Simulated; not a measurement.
# The cost of calculations on CH2ClFGa

CH2ClFGa (SMILES F[CH2][Ga][Cl]) has 6 atoms, and is taken here as neutral and with spin multiplicity 2. A run at the CCSD(T)/def2-SVP level (88 basis functions) needed 14 s, on 2 threads of an Intel Xeon Platinum 8259CL (Cascade Lake). Every run below took under a minute.

Neighbour distances: Ga–Cl 2.20 Å, Ga–C 2.09 Å, C–F 1.37 Å, C–H 1.10 Å. Single points, run with an electronic-structure code. Settings: unrestricted. Each one ran with 2 threads of an Intel Xeon Platinum 8259CL (Cascade Lake).

| Method | Basis | Energy (hartree) | Correlation energy (hartree) | Wall time | Notes |
| --- | --- | --- | --- | --- | --- |
| MP2 | def2-TZVPP (180 functions) | −2522.11239 | −0.80299 | 5.7 s | 16 frozen orbitals |
| CCSD(T) | def2-SVP (88 functions) | −2521.41078 | −0.67995 | 14 s | 16 frozen orbitals |

No cost ratio is given, since the runs differ in settings.

Another geometry was used too. Neighbour distances: Ga–Cl 2.16 Å, Ga–C 2.26 Å, C–F 1.40 Å, C–H 1.09 Å. Single point, computed with an electronic-structure code. Settings: def2-SVP (88 functions); unrestricted; no search from other starts. r²SCAN-D4 took 2.5 s on 2 threads of an Intel Xeon Platinum 8259CL (Cascade Lake). Result: energy −2523.60223 hartree.

The CCSD(T)/def2-SVP run was launched with `dft run input.yaml --threads 2 --pin off --max-ram 4350MiB --events-out events.jsonl --progress --plain --runs-dir runs`.

Each time is the wall time of a single run on a shared host, where other jobs can slow it. The times of the program are those of a development build of December 2026. Unless noted, its times include a search for a lower state from other starts. Results belong to these settings; their convergence is not shown here.
